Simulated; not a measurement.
# CH8O2Si3 at 3 levels of theory: results, times and hardware

CH8O2Si3 (SMILES O=C[Si](O)([SiH3])[SiH3]) has 14 atoms, and is taken here as neutral and with spin multiplicity 1. A run at the CCSD(T)/def2-SVP level (136 basis functions) took 12 s, on 2 threads of an Intel Xeon 6975P-C (Granite Rapids). Every run below took under a minute.

Neighbour distances include: Si–Si 2.36 Å, Si–O 1.67 Å, Si–C 1.94 Å, C–O 1.22 Å. Single points, computed with an electronic-structure code. Hardware for each run: 2 threads of an Intel Xeon 6975P-C (Granite Rapids).

| Method | Basis | Energy (hartree) | Correlation energy (hartree) | Wall time | Notes |
| --- | --- | --- | --- | --- | --- |
| MP2 | def2-TZVPP (331 functions) | −1060.17845 | −0.99798 | 12 s | 18 frozen orbitals |
| CCSD(T) | def2-SVP (136 functions) | −1059.52260 | −0.89045 | 12 s | 18 frozen orbitals |

No ratio is drawn from the two times, since the runs differ in settings.

Another geometry was used too. Neighbour distances include: Si–Si 2.33 Å, Si–O 1.64 Å, Si–C 1.92 Å, C–O 1.21 Å. Single point, run with an electronic-structure code. Settings: def2-SVP (136 functions); no search from other starts. r²SCAN-D4 took 2.0 s on 2 threads of an Intel Xeon 6975P-C (Granite Rapids). Result: energy −1061.24697 hartree, HOMO–LUMO gap 3.24 eV.

The CCSD(T)/def2-SVP run was launched with `dft run input.yaml --threads 2 --pin off --max-ram 5220MiB --events-out events.jsonl --progress --plain --runs-dir runs`.

Each time is the wall time of a single run on a shared host, where other jobs can slow it. The program was a development build of December 2026, and later builds may differ in speed. Unless noted, its times include a search for a lower state from other starts. Results belong to these settings; their convergence is not shown here.
